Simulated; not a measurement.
# The cost of calculations on ZnSi47O95

The system is a supercell of composition ZnSi47O95 with a charge of −1 per cell. A run at the HSE06 level (143 atoms, 1×1×1 k mesh) finished in 7.0 min, on 8 threads of an Intel Xeon 6975P-C (Granite Rapids), building on an earlier run. Every run below took under ten minutes.

Cell: 143 atoms, edges of 11.362, 14.372 and 14.189 Å, angles of 90°, 90° and 108.4°, 15.37 Å³ per atom. Single points with forces, computed with an electronic-structure code. Settings: spin-polarised; total moment held.
- PBE (plane waves to 420 eV with PAW (an earlier set); 2×2×2 shifted mesh; started from an earlier run; also populations, field gradients and analysis of states): 9.1 min on 8 threads of an Arm Neoverse V2; gap 1.21 eV, largest force 0.022 eV/Å, net moment 1.00 μB
- r²SCAN (plane waves to 500 eV with PAW (an earlier set); 1×1×1 mesh): 45 s on 8 threads of an Intel Xeon 6975P-C (Granite Rapids); gap 1.99 eV, largest force 0.627 eV/Å, net moment 1.00 μB
- HSE06 (plane waves to 420 eV with PAW (an earlier set); 1×1×1 mesh; started from an earlier run; also populations, field gradients and analysis of states): 7.0 min on 8 threads of an Intel Xeon 6975P-C (Granite Rapids); gap 2.71 eV, largest force 0.966 eV/Å, net moment 1.00 μB

No ratio to PBE is drawn for r²SCAN or HSE06, since the runs differ in hardware and settings.

The HSE06 run was launched with `dft run input.yaml --threads 8 --pin off --max-ram 19783MiB --backend cpu --events-out ev --progress --plain --runs-dir out`.

Each time is the wall time of a single run on a host shared with other jobs, which makes it rough. The times of the program are those of a development build of December 2026. With spin, its times can include a search for a lower state. Gaps lie between the cell's highest filled and lowest empty level on the k mesh. The results hold for the settings shown, and need not be converged.
